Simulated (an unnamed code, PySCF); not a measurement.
# What r²SCAN cost for C2H10Si3

C2H10Si3 (SMILES CC1[SiH2][SiH2][SiH2]1) has 15 atoms, and is taken here as neutral and with spin multiplicity 1. An NMR calculation at the PBE0/pcSseg-1 level (156 basis functions) finished in PySCF.

Neighbour distances include: Si–Si 2.34 Å, Si–C 1.94 Å, C–C 1.52 Å, Si–H 1.47 Å. Single points, computed with the unnamed code. Hardware for each run: 2 threads of an Arm Neoverse N1.

| Method | Basis | Energy (hartree) | Wall time | Notes |
| --- | --- | --- | --- | --- |
| r²SCAN-D4 | def2-SVP (132 functions) | −950.22304 | 6.0 s | no search from other starts |
| HF | STO-3G (47 functions) | −937.46803 | 0.42 s |  |

No ratio is drawn from the two times, since the runs differ in settings.

Another geometry was used too. Neighbour distances include: Si–Si 2.34 Å, Si–C 1.94 Å, C–C 1.53 Å, Si–H 1.47 Å. NMR calculation with field gradients, run with PySCF 2.14.0 (with in-house routines). Settings: pcSseg-1 (156 functions); density fitting; PBE0. Result: mean C shielding 170.8 ppm, mean H shielding 28.48 ppm, HOMO–LUMO gap 6.81 eV.

The r²SCAN-D4/def2-SVP run was launched with `dft run input.yaml --threads 2 --pin off --max-ram 4350MiB --events-out events.jsonl --progress --plain --runs-dir runs`.

Times are wall-clock times, each measured once on a host shared with other jobs, which makes it rough. The times of the unnamed code are those of a development build of December 2026. Unless noted, its times include a search for a lower state from other starts. Results belong to these settings; their convergence is not shown here.
